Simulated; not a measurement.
# What HF and r²SCAN cost for Al2H2Cl2F2

Al2H2Cl2F2 has 8 atoms, and is taken here as neutral and with spin multiplicity 1. A run at the r²SCAN-D4/def2-SVP level (110 basis functions) needed 2.1 s, on 2 threads of an Arm Neoverse V2. Every run below took under ten seconds.

Neighbour distances: Al–Cl 2.01 to 2.18 Å, Al–Al 2.76 Å, Al–F 1.64 Å, Al–H 1.52 to 1.64 Å. Single points, run with an electronic-structure code. Each run used 2 threads of an Arm Neoverse V2.

| Method | Basis | Energy (hartree) | HOMO–LUMO gap (eV) | Wall time | Notes |
| --- | --- | --- | --- | --- | --- |
| r²SCAN-D4 | def2-SVP (110 functions) | −1605.65464 | 6.95 | 2.1 s | no search from other starts |
| HF | STO-3G (48 functions) | −1584.70078 | – | 0.18 s |  |

No ratio is drawn from the two times, since the runs differ in settings.

The r²SCAN-D4/def2-SVP run was launched with `dft run input.yaml --threads 2 --pin off --max-ram 5220MiB --events-out events.jsonl --progress --plain --runs-dir runs`.

Each time is the wall time of a single run on a shared host, where other jobs can slow it. The times of the program are those of a development build of December 2026. Unless noted, its times include a search for a lower state from other starts. The results hold for the settings shown, and need not be converged.
